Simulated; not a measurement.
# C3H4Si at 8 levels of theory: results, times and hardware

C3H4Si has 8 atoms, and is taken here with a charge of +1 and with spin multiplicity 2. A run at the CCSD(T)/def2-TZVPP level (191 basis functions) finished in 6.4 min, on 2 threads of an AMD EPYC 9B14. Every run below took under ten minutes.

Neighbour distances: Si–C 1.90 to 1.91 Å, C–C 1.32 Å, Si–H 1.48 Å, C–H 1.08 Å. Single points, computed with an electronic-structure code. Settings: unrestricted. Each one ran with 2 threads of an AMD EPYC 9B14.

| Method | Basis | Energy (hartree) | Correlation energy (hartree) | Wall time | Notes |
| --- | --- | --- | --- | --- | --- |
| PBE-D4 | def2-TZVPP (191 functions) | −405.52588 | – | 2.4 s |  |
| r²SCAN-D4 | def2-TZVPP (191 functions) | −405.73337 | – | 5.0 s |  |
| B3LYP-D4 | def2-TZVPP (191 functions) | −405.85245 | – | 3.6 s |  |
| PBE0-D4 | def2-TZVPP (191 functions) | −405.56108 | – | 3.6 s |  |
| ωB97M-V | def2-TZVPP (191 functions) | −405.74750 | – | 9.5 s |  |
| B2PLYP | def2-TZVPP (191 functions) | −405.59386 | – | 5.0 s | 8 frozen orbitals |
| MP2 | def2-QZVPP (361 functions) | −405.08609 | −0.56058 | 20 s | 8 frozen orbitals |
| CCSD(T) | def2-TZVPP (191 functions) | −405.11050 | −0.59923 | 6.4 min | 8 frozen orbitals |

No ratio to PBE-D4/def2-TZVPP is drawn for the higher levels, because of different settings or searches for a lower state. ⟨S²⟩ of the unrestricted determinant reaches 0.96, against 0.75 for a pure spin state.

The CCSD(T)/def2-TZVPP run was launched with `dft run in.yaml --threads 2 --pin off --events-out ev --progress --plain --max-ram 4352MiB`.

Each time is the wall time of a single run on a shared host, where other jobs can slow it. The program was a development build of December 2026, and later builds may differ in speed. Unless noted, its times include a search for a lower state from other starts. Results belong to these settings; their convergence is not shown here.
